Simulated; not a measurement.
# Timings for C5H8BN: HF and r²SCAN

C5H8BN (SMILES Bc1c[nH]c(C)c1) has 15 atoms, and is taken here as neutral and with spin multiplicity 1. A run at the r²SCAN-D4/def2-SVP level (138 basis functions) needed 2.1 s, on 2 threads of an Intel Xeon Platinum 8488C (Sapphire Rapids). Every run below took under ten seconds.

Neighbour distances include: C–N 1.35 to 1.37 Å, C–C 1.36 to 1.49 Å, B–C 1.52 Å, N–H 1.01 Å. Single points, run with an electronic-structure code. Hardware for each run: 2 threads of an Intel Xeon Platinum 8488C (Sapphire Rapids).

| Method | Basis | Energy (hartree) | HOMO–LUMO gap (eV) | Wall time | Notes |
| --- | --- | --- | --- | --- | --- |
| r²SCAN-D4 | def2-SVP (138 functions) | −274.56709 | 3.78 | 2.1 s | no search from other starts |
| HF | STO-3G (43 functions) | −269.77283 | – | 0.26 s |  |

No ratio is drawn from the two times, since the runs differ in settings.

The r²SCAN-D4/def2-SVP run was launched with `dft run input.yaml --threads 2 --pin off --max-ram 5220MiB --events-out events.jsonl --progress --plain --runs-dir runs`.

Times are wall-clock times, each measured once on a host shared with other jobs, which makes it rough. The times of the program are those of a development build of December 2026. Unless noted, its times include a search for a lower state from other starts. The results hold for the settings shown, and need not be converged.
